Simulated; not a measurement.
The cost of calculations on C3H3F2N

C3H3F2N (SMILES N=C1C(F)C1F) has 9 atoms, and is taken here as neutral and with spin multiplicity 1. A run at the CCSD(T)/def2-TZVPP level (228 basis functions) finished in 1.8 min, on 4 threads of an Arm Neoverse V2. Every run below took under five minutes.

Neighbour distances include: C–F 1.36 Å, C–N 1.25 Å, C–C 1.47 to 1.51 Å, N–H 1.02 Å. Single points, computed with an electronic-structure code. Each run used 4 threads of an Arm Neoverse V2.

Method     Basis                       Energy (hartree)  Correlation energy (hartree)  HOMO–LUMO gap (eV)  Dipole (D)  Wall time  Notes
PBE-D4     def2-TZVPP (228 functions)  −370.22984        –                             3.41                1.36        1.6 s      also forces
r²SCAN-D4  def2-TZVPP (228 functions)  −370.43752        –                             3.87                1.38        3.0 s      also forces
PBE0-D4    def2-TZVPP (228 functions)  −370.23225        –                             5.97                –           1.6 s
ωB97M-V    def2-TZVPP (228 functions)  −370.50793        –                             10.55               1.42        6.5 s      also forces
ωB97X-V    def2-TZVPP (228 functions)  −370.49886        –                             10.72               –           4.6 s
B2PLYP     def2-TZVPP (228 functions)  −370.36521        –                             –                   –           3.5 s      6 frozen orbitals
MP2        def2-QZVPP (432 functions)  −369.99672        −1.25687                      –                   –           16 s       6 frozen orbitals
CCSD(T)    def2-TZVPP (228 functions)  −369.95512        −1.23110                      –                   –           1.8 min    6 frozen orbitals

At the same numerical settings on the same kind of machine, r²SCAN-D4/def2-TZVPP took about 1.9 times as long as PBE-D4/def2-TZVPP, and ωB97M-V/def2-TZVPP about 4.1 times. No ratio to PBE-D4/def2-TZVPP is drawn for the other higher levels, since the runs differ in settings.

The CCSD(T)/def2-TZVPP run was launched with:
    dft run in.yaml --threads 4 --pin off --events-out ev --progress --plain --max-ram 10444MiB

Times are wall-clock times, each measured once on a shared host, where other jobs can slow it. The times of the program are those of a development build of December 2026. Unless noted, its times include a search for a lower state from other starts. The results hold for the settings shown, and need not be converged.
